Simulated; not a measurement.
# PtCd3 at 2 levels of theory: results, times and hardware

The system is a crystal of composition PtCd3. A run at the r²SCAN level (8 atoms, 9×9×8 k mesh) took 1.9 min, on 2 threads of an Arm Neoverse N1. Every run below took under five minutes.

Cell: 8 atoms, space group P6_3/mmc, edges of 5.996, 5.996 and 4.807 Å, angles of 90°, 90° and 120°, 18.71 Å³ per atom. Single points with forces and stress, computed with an electronic-structure code. Settings: no spin polarisation.
- PBE (plane waves to 420 eV with PAW; 6×6×4 mesh): 14 s on 1 thread of an Arm Neoverse V1; no gap, pressure 2.8 GPa, largest force 0.020 eV/Å
- r²SCAN (plane waves to 500 eV with PAW; 9×9×8 mesh; also Bader charges and fields on a grid): 1.9 min on 2 threads of an Arm Neoverse N1; no gap, pressure −0.8 GPa, largest force 0.046 eV/Å

No cost ratio is given, since the runs differ in hardware and settings.

The r²SCAN run was launched with `dft run input.yaml --threads 2 --pin off --max-ram 4096MiB --backend cpu --events-out ev --progress --plain --runs-dir out`.

Each time is the wall time of a single run on a shared host, where other jobs can slow it. The times of the program are those of a development build of December 2026. The results hold for the settings shown, and need not be converged.
